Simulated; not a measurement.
# C4H4Mg: results and run times by method

C4H4Mg (SMILES C=CC#[C][MgH]) has 9 atoms, and is taken here as neutral and with spin multiplicity 1. A run at the CCSD(T)/def2-SVP level (94 basis functions) took 30 s, on 1 thread of an Intel Xeon at 2.5 GHz (Skylake/Cascade Lake).

Neighbour distances: Mg–C 2.03 Å, C–C 1.24 to 1.42 Å, Mg–H 1.70 Å, C–H 1.10 to 1.11 Å. Single points, computed with an electronic-structure code. Each run used 1 thread of an Intel Xeon at 2.5 GHz (Skylake/Cascade Lake).

| Method | Basis | Energy (hartree) | Correlation energy (hartree) | HOMO–LUMO gap (eV) | Dipole (D) | Wall time | Notes |
| --- | --- | --- | --- | --- | --- | --- | --- |
| PBE0 | def2-TZVPD (219 functions) | −354.56674 | – | 5.38 | 0.27 | 27 s | also forces |
| MP2 | def2-TZVPP (212 functions) | −354.20066 | −0.82242 | – | – | 21 s | 5 frozen orbitals |
| CCSD(T) | def2-SVP (94 functions) | −353.75028 | −0.61449 | – | – | 30 s | 5 frozen orbitals |

No ratio to PBE0/def2-TZVPD is drawn for MP2/def2-TZVPP or CCSD(T)/def2-SVP, since the runs differ in settings.

Another geometry was used too. Neighbour distances: Mg–C 2.05 Å, C–C 1.21 to 1.42 Å, Mg–H 1.62 Å, C–H 1.08 to 1.09 Å. Single point, computed with an electronic-structure code. Settings: def2-SVP (94 functions); no search from other starts. r²SCAN-D4 took 5.1 s on 1 thread of an Intel Xeon at 2.5 GHz (Skylake/Cascade Lake). Result: energy −354.50224 hartree.

The CCSD(T)/def2-SVP run was launched with `dft run input.yaml --threads 1 --pin off --max-ram 2610MiB --events-out events.jsonl --progress --plain --runs-dir runs`.

Each time is the wall time of a single run on a shared host, where other jobs can slow it. The times of the program are those of a development build of December 2026. Unless noted, its times include a search for a lower state from other starts. The results hold for the settings shown, and need not be converged.
